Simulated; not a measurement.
# How long does r²SCAN take for SrCa3?

The system is a crystal of composition SrCa3. A relaxation of cell and atoms at the r²SCAN level (4 atoms, 8×8×8 k mesh) took 24 s, on 1 thread of an AMD EPYC 9R45 (Zen 5).

Starting cell: 4 atoms, space group Pm-3m, edges of 5.717 Å, angles of 90°, 46.71 Å³ per atom. Relaxations of cell and atoms, run with an electronic-structure code. Settings: an 8×8×8 k mesh; no spin polarisation.

| Method | Basis | Relaxed volume (Å³/atom) | Gap (eV) | Wall time | Hardware |
| --- | --- | --- | --- | --- | --- |
| PBE | PAW, 420 eV | 45.12 | none | 37 s | 1 thread, Arm Neoverse V2 |
| r²SCAN | PAW, 500 eV | 46.31 | none | 24 s | 1 thread, AMD EPYC 9R45 (Zen 5) |

No cost ratio is given, since the runs differ in hardware and settings.

The r²SCAN run was launched with `dft run input.yaml --threads 1 --pin off --max-ram 3072MiB --backend cpu --events-out ev --progress --plain --runs-dir out`.

Each time is the wall time of a single run on a host shared with other jobs, which makes it rough. The times of the program are those of a development build of December 2026. The results hold for the settings shown, and need not be converged.
